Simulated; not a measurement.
# The cost of calculations on Al2H4OCl2

Al2H4OCl2 has 9 atoms, and is taken here as neutral and with spin multiplicity 1. A geometry optimisation at the B3LYP-D4/def2-SVP level (106 basis functions) took 35 s, on 2 threads of an Intel Xeon 6975P-C (Granite Rapids). Every run below took under five minutes.

Neighbour distances at the start: Al–Cl 2.09 Å, Al–O 1.71 to 1.74 Å, Al–H 1.58 Å, H–H 0.72 Å. No bond of normal length joins Al2H2OCl2 and H2, which come within 2.22 Å. Geometry optimisation, run with an electronic-structure code. Settings: def2-SVP (106 functions). B3LYP-D4 took 35 s on 2 threads of an Intel Xeon 6975P-C (Granite Rapids). Result: energy −1482.68956 hartree, dipole 1.66 D.

Neighbour distances at the start: Al–Cl 2.08 to 2.09 Å, Al–O 1.71 to 1.74 Å, Al–H 1.58 to 1.59 Å, H–H 0.72 Å. No bond of normal length joins Al2H2OCl2 and H2, which come within 2.22 Å. Geometry optimisation, run with an electronic-structure code. Settings: def2-SVP (106 functions). PBE0 took 82 s on 2 threads of an Arm Neoverse V2. Result: energy −1481.98303 hartree, dipole 1.89 D.

The B3LYP-D4 run was launched with `dft run input.yaml --threads 2 --pin off --max-ram 3072MiB --backend cpu --events-out ev --progress --plain --runs-dir out`.

Times are wall-clock times, each measured once on a shared host, where other jobs can slow it. The times of the program are those of a development build of December 2026. Unless noted, its times include a search for a lower state from other starts. The results hold for the settings shown, and need not be converged.
